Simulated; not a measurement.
# C2H4AgAlO at 4 levels of theory: results, times and hardware

C2H4AgAlO (SMILES C=[CH][Al]([OH])[Ag]) has 9 atoms, and is taken here as neutral and with spin multiplicity 1. A run at the CCSD(T)/def2-SVP level (111 basis functions) needed 20 s, on 2 threads of an Arm Neoverse V2. Every run below took under a minute.

Neighbour distances include: Ag–Al 2.45 Å, Al–O 1.72 Å, Al–C 1.95 Å, C–C 1.34 Å. Single points, run with an electronic-structure code. Settings: core potential. Each run used 2 threads of an Arm Neoverse V2.

| Method | Basis | Energy (hartree) | Correlation energy (hartree) | HOMO–LUMO gap (eV) | Dipole (D) | Wall time | Notes |
| --- | --- | --- | --- | --- | --- | --- | --- |
| PBE0 | def2-TZVPD (233 functions) | −543.09019 | – | 4.53 | 2.52 | 8.7 s | also forces |
| MP2 | def2-TZVPP (247 functions) | −542.40697 | −1.32831 | – | – | 6.3 s | 8 frozen orbitals |
| CCSD(T) | def2-SVP (111 functions) | −541.68166 | −0.90702 | – | – | 20 s | 8 frozen orbitals |

No ratio to PBE0/def2-TZVPD is drawn for MP2/def2-TZVPP or CCSD(T)/def2-SVP, since the runs differ in settings.

Another geometry was used too. Neighbour distances include: Ag–Al 2.52 Å, Al–O 1.65 Å, Al–C 2.03 Å, C–C 1.33 Å. Single point, computed with an electronic-structure code. Settings: def2-SVP (111 functions); no search from other starts; core potential. r²SCAN-D4 took 2.0 s on 2 threads of an Arm Neoverse V2. Result: energy −543.01328 hartree.

The CCSD(T)/def2-SVP run was launched with `dft run input.yaml --threads 2 --pin off --max-ram 4350MiB --events-out events.jsonl --progress --plain --runs-dir runs`.

Times are wall-clock times, each measured once on a host shared with other jobs, which makes it rough. The times of the program are those of a development build of December 2026. Unless noted, its times include a search for a lower state from other starts. The results hold for the settings shown, and need not be converged.
